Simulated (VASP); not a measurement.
# PoSe at 3 levels of theory: results, times and hardware

The system is a crystal of composition PoSe. A run at the HSE06 level (4 atoms, 4×4×4 k mesh) took 46 min in VASP, with 4 MPI ranks on an AMD EPYC 9R14 (Zen 4).

Cell: 4 atoms, space group P4/nmm, edges of 5.617, 5.617 and 6.724 Å, angles of 90°, 53.03 Å³ per atom. Single points with forces and stress, run with VASP 6.6.1. Settings: no spin polarisation.

| Method | Basis | k mesh | Gap (eV) | Pressure (GPa) | Largest force (eV/Å) | Wall time | Hardware | Notes |
| --- | --- | --- | --- | --- | --- | --- | --- | --- |
| PBE | PAW (Po_d, Se), 500 eV | 6×6×6 | none | −0.1 | 0.011 | 8.2 min | 1 MPI rank, Intel Xeon Platinum 8375C (Ice Lake) | symmetry off |
| r²SCAN | PAW (Po_d, Se), 550 eV | 6×6×6 | 0.09 | −0.7 | 0.103 | 25 min | 1 MPI rank, AMD EPYC 7R13 (Zen 3) |  |
| HSE06 | PAW (Po_d, Se), 450 eV | 4×4×4 | 0.73 | −1.4 | 0.239 | 46 min | 4 MPI ranks, AMD EPYC 9R14 (Zen 4) | also fields on a grid |

No ratio to PBE is drawn for r²SCAN or HSE06, since the runs differ in hardware and settings. The times of r²SCAN and HSE06 include a first step with PBE, which took 5.0 min and 20 s. A busy host probably lengthened the run of r²SCAN.

Each step of the HSE06 run was launched with `mpirun -np 4 vasp_std > vasp.out`.

Each time is the wall time of a single run on a shared host, where other jobs can slow it. Gaps are read on the k mesh, which can miss the band edges. The results hold for the settings shown, and need not be converged.
